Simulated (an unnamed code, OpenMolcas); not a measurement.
# Timings for SiN2H6: PBE, MP2 and more

SiN2H6 has 9 atoms, and is taken here with a charge of −1 and with spin multiplicity 2. A run at the MP2/def2-TZVP level (135 basis functions) needed 2.6 s in the unnamed code, on 1 thread of an Intel Xeon Platinum 8488C (Sapphire Rapids).

Neighbour distances: Si–N 1.92 Å, N–N 1.44 Å, Si–H 1.53 to 1.62 Å, N–H 1.02 to 1.04 Å. Single points, run with the unnamed code. Settings: def2-TZVP (135 functions); unrestricted. Each run used 1 thread of an Intel Xeon Platinum 8488C (Sapphire Rapids).

| Method | Energy (hartree) | Correlation energy (hartree) | Wall time | Notes |
| --- | --- | --- | --- | --- |
| PBE | −402.29863 | – | 2.8 s |  |
| r²SCAN | −402.49243 | – | 5.4 s |  |
| HF | −401.26550 | – | 1.9 s |  |
| B3LYP | −402.61111 | – | 3.9 s |  |
| MP2 | −401.83064 | −0.56514 | 2.6 s | 7 frozen orbitals |

No ratio to PBE is drawn for r²SCAN, B3LYP or MP2, because of searches for a lower state.

Another geometry was used too. Neighbour distances: Si–N 1.71 Å, N–N 1.41 Å, Si–H 1.49 Å, N–H 1.00 to 1.01 Å. Single points, run with OpenMolcas 26.06. Settings: 6-311+G** (110 functions); unrestricted. Hardware for each run: 1 thread of an Arm Neoverse V2.

| Method | Energy (hartree) |
| --- | --- |
| PBE | −402.29309 |
| r²SCAN | −402.48455 |
| HF | −401.27147 |
| PBE0 | −402.32399 |

The highest filled level lies above zero in at least one run, where the extra charge is then held only by the finite basis.

The MP2/def2-TZVP run was launched with `dft run job.yaml --threads 1 --pin off --max-ram 3480MiB --events-out events.jsonl --progress --plain --runs-dir runs`.

Each time is the wall time of a single run on a host shared with other jobs, which makes it rough. The times of the unnamed code are those of a development build of December 2026. Unless noted, its times include a search for a lower state from other starts. The results hold for the settings shown, and need not be converged.
